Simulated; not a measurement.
# CH5BOZn at 2 levels of theory: results, times and hardware

CH5BOZn has 9 atoms, and is taken here with a charge of +1 and with spin multiplicity 2. A run at the B2GP-PLYP/pcseg-2 level (216 basis functions) took 97 s, on 4 threads of an Intel Xeon Platinum 8488C (Sapphire Rapids). Every run below took under five minutes.

Neighbour distances include: Zn–O 1.79 Å, Zn–B 2.05 Å, B–C 1.55 Å, O–H 0.96 Å. Single point with forces, computed with an electronic-structure code. Settings: cc-pVTZ (228 functions); unrestricted. HF took 15 s on 4 threads of an Intel Xeon Platinum 8488C (Sapphire Rapids). Result: energy −1917.89310 hartree.

Another geometry was used too. Neighbour distances include: Zn–O 1.87 Å, Zn–B 2.07 Å, B–C 1.54 Å, O–H 1.04 Å. The geometry need not be a minimum. Single point with forces, computed with an electronic-structure code. Settings: pcseg-2 (216 functions); unrestricted; scalar-relativistic. B2GP-PLYP (8 frozen orbitals) took 97 s on 4 threads of an Intel Xeon Platinum 8488C (Sapphire Rapids). Result: energy −1933.10129 hartree.

The B2GP-PLYP/pcseg-2 run was launched with `dft run in.yaml --threads 4 --pin off --events-out ev --progress --plain --max-ram 10444MiB`.

Each time is the wall time of a single run on a host shared with other jobs, which makes it rough. The times of the program are those of a development build of December 2026. Unless noted, its times include a search for a lower state from other starts. The results hold for the settings shown, and need not be converged.
